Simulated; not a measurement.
How long does PBE0 take for GaH2SF3?

GaH2SF3 has 7 atoms, and is taken here as neutral and with spin multiplicity 3, which need not be its ground state. A run at the PBE0-D4/def2-TZVP level (190 basis functions) needed 8.0 s, on 4 threads of an Arm Neoverse V2. Every run below took under a minute.

Neighbour distances: Ga–S 2.55 Å, Ga–F 1.76 to 1.77 Å, S–H 1.37 Å. Single points, computed with an electronic-structure code. Settings: def2-TZVP (190 functions); unrestricted; no search from other starts. Each run used 4 threads of an Arm Neoverse V2.

Method     Energy (hartree)  Wall time  Notes
PBE-D4     −2623.11040       3.6 s      started from an earlier run
r²SCAN-D4  −2623.69032       19 s       started from an earlier run
PBE0-D4    −2623.16322       8.0 s

No ratio to PBE-D4 is drawn for r²SCAN-D4 or PBE0-D4, because of different settings or a start from an earlier run.

The PBE0-D4 run was launched with:
    dft run in.yaml --threads 4 --pin off --events-out ev --progress --plain --max-ram 3916MiB

Each time is the wall time of a single run on a shared host, where other jobs can slow it. The times of the program are those of a development build of December 2026. The results hold for the settings shown, and need not be converged.
